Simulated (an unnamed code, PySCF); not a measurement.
# How long does PBE0 take for C4H4Cl2O2?

C4H4Cl2O2 (SMILES O=C1OCC1C(Cl)Cl) has 12 atoms, and is taken here as neutral and with spin multiplicity 1. An NMR calculation at the PBE0/pcSseg-1 level (170 basis functions) finished in 20 s in PySCF, on 1 thread of an Arm Neoverse V1.

Neighbour distances: C–Cl 1.78 Å, C–O 1.18 to 1.44 Å, C–C 1.51 to 1.54 Å, C–H 1.09 Å. NMR calculations, computed with PySCF 2.14.0 (with in-house routines). Settings: density fitting. Each run used 1 thread of an Arm Neoverse V1.
- HCTH407 (def2-SVPD, 212 functions; continuum solvent, chloroform): 21 s; mean C shielding 100.6 ppm, mean H shielding 26.59 ppm, HOMO–LUMO gap 5.33 eV
- PBE0 (pcSseg-1, 170 functions; also field gradients): 20 s; mean C shielding 91.9 ppm, mean H shielding 26.85 ppm, HOMO–LUMO gap 7.74 eV

No ratio is drawn from the two times, since the runs differ in settings.

Another geometry was used too. Neighbour distances: C–Cl 1.78 to 1.79 Å, C–O 1.18 to 1.44 Å, C–C 1.51 to 1.54 Å, C–H 1.09 Å. Single point, computed with the unnamed code. Settings: def2-SVP (140 functions); no search from other starts. r²SCAN-D4 result: energy −1224.92928 hartree.

The r²SCAN-D4/def2-SVP run was launched with `dft run input.yaml --threads 4 --pin off --max-ram 7830MiB --events-out events.jsonl --progress --plain --runs-dir runs`.

Each time is the wall time of a single run on a host shared with other jobs, which makes it rough. The unnamed code was a development build of December 2026. Results belong to these settings; their convergence is not shown here.
